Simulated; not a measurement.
NaZn32O32 at 2 levels of theory: results, times and hardware

The system is a supercell of composition NaZn32O32 with a charge of +1 per cell. A run at the HSE06 level (65 atoms, 1×1×1 shifted k mesh) finished in 15 s, on one NVIDIA GB200 GPU and 8 threads of an Arm Neoverse V2. Every run below took under a minute.

Cell: 65 atoms, edges of 9.097 Å, angles of 90°, 11.58 Å³ per atom. Single point with forces, populations and analysis of states, run with an electronic-structure code. Settings: plane waves to 420 eV with PAW; a 1×1×1 shifted k mesh; no spin polarisation; symmetry off. HSE06 took 15 s on one NVIDIA GB200 GPU and 8 threads of an Arm Neoverse V2. Result: gap 3.56 eV, largest force 0.184 eV/Å.

Starting cell: 65 atoms, edges of 9.097 Å, angles of 90°, 11.58 Å³ per atom. Its atoms' positions may differ from those above. Relaxation of the atoms, run with an electronic-structure code. Further output: populations. Settings: plane waves to 420 eV with PAW; a 1×1×1 shifted k mesh; no spin polarisation; symmetry off. PBEsol took 3.9 s on one NVIDIA GB200 GPU and 8 threads of an Arm Neoverse V2. Result: gap 1.83 eV.

The HSE06 run was launched with:
    dft run in.yaml --threads 8 --pin off --max-ram 118750MiB --runs-dir r --events-out ev --progress --plain --backend cuda --devices 0, --max-vram 170GiB

Times are wall-clock times, each measured once on a host shared with other jobs, which makes it rough. Other jobs may have used the GPU too. The times of the program are those of a development build of December 2026. Gaps lie between the cell's highest filled and lowest empty level on the k mesh. The results hold for the settings shown, and need not be converged.
